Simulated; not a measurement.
How long does ωB97X-V take for GeSiH4OCl2?

GeSiH4OCl2 (SMILES O[SiH](Cl)[GeH2][Cl]) has 9 atoms, and is taken here as neutral and with spin multiplicity 3, which need not be its ground state. A run at the ωB97X-V/cc-pVTZ-DK level (231 basis functions) needed 87 s, on 4 threads of an Intel Xeon Platinum 8488C (Sapphire Rapids).

Neighbour distances include: Ge–Cl 2.18 Å, Ge–Si 2.39 Å, Si–Cl 2.06 Å, Si–O 1.63 Å. Single point, computed with an electronic-structure code. Settings: cc-pVTZ-DK (231 functions); unrestricted. SVWN5 took 4.6 s on 4 threads of an Intel Xeon Platinum 8488C (Sapphire Rapids). Result: energy −3381.90016 hartree.

Another geometry was used too. Neighbour distances include: Ge–Cl 2.37 Å, Ge–Si 2.34 Å, Si–Cl 1.99 Å, Si–O 1.64 Å. The geometry need not be a minimum. Single point with forces, run with an electronic-structure code. Settings: cc-pVTZ-DK (231 functions); unrestricted. ωB97X-V took 87 s on 4 threads of an Intel Xeon Platinum 8488C (Sapphire Rapids). Result: energy −3389.47508 hartree, dipole 1.25 D.

The ωB97X-V run was launched with:
    dft run in.yaml --threads 4 --pin off --events-out ev --progress --plain --max-ram 10444MiB

Times are wall-clock times, each measured once on a host shared with other jobs, which makes it rough. The program was a development build of December 2026, and later builds may differ in speed. Unless noted, its times include a search for a lower state from other starts. The results hold for the settings shown, and need not be converged.
